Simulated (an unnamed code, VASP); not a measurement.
# The cost of calculations on K3B6O10Cl

The system is a crystal of composition K3B6O10Cl. A run at the HSE06 level (20 atoms, 2×2×2 k mesh) needed 69 s in the unnamed code, on 6 threads of an Intel Xeon 6975P-C (Granite Rapids).

Cell: 20 atoms, space group R3m, edges of 6.522 Å, angles of 101.1°, 12.97 Å³ per atom. Single points with forces, stress, DOS, Bader charges, populations and fields on a grid, computed with the unnamed code. Settings: no spin polarisation. Each one ran with 6 threads of an Intel Xeon 6975P-C (Granite Rapids).
- r²SCAN (plane waves to 500 eV with PAW (an earlier set); 6×6×6 mesh; also bands on a path): 64 s; gap 6.11 eV, pressure 0.0 GPa, largest force 0.010 eV/Å
- HSE06 (plane waves to 420 eV with PAW (an earlier set); 2×2×2 mesh; also bands on a path): 69 s; gap 6.93 eV, pressure −0.2 GPa, largest force 0.155 eV/Å
- PBE0 (plane waves to 420 eV with PAW (an earlier set); 2×2×2 mesh): 45 s; gap 7.69 eV, pressure −0.2 GPa, largest force 0.155 eV/Å

No ratio to r²SCAN is drawn for HSE06 or PBE0, since the runs differ in settings.

The cell is the same as above. Single points with forces and stress, run with VASP 6.6.1. Settings: plane waves to 520 eV with PAW (B, Cl, K_sv, O); a 2×2×2 k mesh; no spin polarisation.
- HSE06 (PRECFOCK = Fast): gap 6.93 eV, pressure 0.2 GPa, largest force 0.126 eV/Å
- PBE0 (PRECFOCK = Fast; also fields on a grid): gap 7.70 eV, pressure 0.1 GPa, largest force 0.120 eV/Å

Starting cell: 20 atoms, space group R3m, edges of 6.514 Å, angles of 101.1°, 12.91 Å³ per atom. Relaxation of cell and atoms, computed with the unnamed code. Settings: plane waves to 500 eV with PAW (an earlier set); a 4×4×4 k mesh; no spin polarisation. r²SCAN took 30 s on 6 threads of an Intel Xeon 6975P-C (Granite Rapids). Result: relaxed volume 12.97 Å³/atom, gap 6.11 eV.

The HSE06 (unnamed code) run was launched with `dft run input.yaml --threads 6 --pin off --max-ram 14336MiB --backend cpu --events-out ev --progress --plain --runs-dir out`.

Each time is the wall time of a single run on a host shared with other jobs, which makes it rough. The times of the unnamed code are those of a development build of December 2026. Gaps are read on the k mesh, which can miss the band edges. The results hold for the settings shown, and need not be converged.
